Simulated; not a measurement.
W18Se35S: results and run times by method

The system is a supercell of composition W18Se35S with a charge of −1 per cell. A run at the HSE06 level (54 atoms, 1×1×1 shifted k mesh) needed 2.8 min, on one NVIDIA H100 GPU and 2 threads of an AMD EPYC 7R13 (Zen 3), building on an earlier run. Every run below took under five minutes.

Cell: 54 atoms, edges of 9.750, 9.750 and 12.826 Å, angles of 90°, 90° and 120°, 19.55 Å³ per atom. Single points with forces, run with an electronic-structure code. Settings: a 1×1×1 shifted k mesh; spin-polarised; total moment held. Hardware for each run: one NVIDIA H100 GPU and 2 threads of an AMD EPYC 7R13 (Zen 3).

Method  Basis                         Gap (eV)  Largest force (eV/Å)  Net moment (μB)  Wall time  Notes
LDA     PAW (an earlier set), 420 eV  0.01      0.506                 1.00             16 s
PBE     PAW (an earlier set), 550 eV  0.02      0.004                 1.00             7.8 s
r²SCAN  PAW (an earlier set), 500 eV  0.02      0.388                 1.00             25 s
HSE06   PAW (an earlier set), 420 eV  –         0.579                 –                2.8 min    started from an earlier run; also populations, field gradients and analysis of states

No ratio to PBE is drawn for r²SCAN or HSE06, since the runs differ in settings. At one k point in this cell, the results of HSE06 may be off.

Times are wall-clock times, each measured once on a host shared with other jobs, which makes it rough. Other jobs may have used the GPU too. The program was a development build of December 2026, and later builds may differ in speed. With spin, its times can include a search for a lower state. Gaps lie between the cell's highest filled and lowest empty level on the k mesh. The 1×1×1 mesh is coarse, and a denser one would cost more. Results belong to these settings; their convergence is not shown here.
